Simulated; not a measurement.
# Timings for Si3H3OF: HF and r²SCAN

Si3H3OF has 8 atoms, and is taken here as neutral and with spin multiplicity 1. A run at the r²SCAN-D4/def2-SVP level (97 basis functions) finished in 1.7 s, on 1 thread of an Intel Xeon 6975P-C (Granite Rapids). Every run below took under ten seconds.

Neighbour distances: Si–Si 2.34 to 2.75 Å, Si–F 1.63 Å, Si–O 1.62 to 1.69 Å, Si–H 1.45 to 1.52 Å. Single points, run with an electronic-structure code. Each run used 1 thread of an Intel Xeon 6975P-C (Granite Rapids).

| Method | Basis | Energy (hartree) | HOMO–LUMO gap (eV) | Wall time | Notes |
| --- | --- | --- | --- | --- | --- |
| r²SCAN-D4 | def2-SVP (97 functions) | −1044.81066 | 1.95 | 1.7 s | no search from other starts |
| HF | STO-3G (40 functions) | −1030.38162 | – | 0.22 s |  |

No cost ratio is given, since the runs differ in settings.

The r²SCAN-D4/def2-SVP run was launched with `dft run input.yaml --threads 1 --pin off --max-ram 2610MiB --events-out events.jsonl --progress --plain --runs-dir runs`.

Each time is the wall time of a single run on a host shared with other jobs, which makes it rough. The program was a development build of December 2026, and later builds may differ in speed. Unless noted, its times include a search for a lower state from other starts. The results hold for the settings shown, and need not be converged.
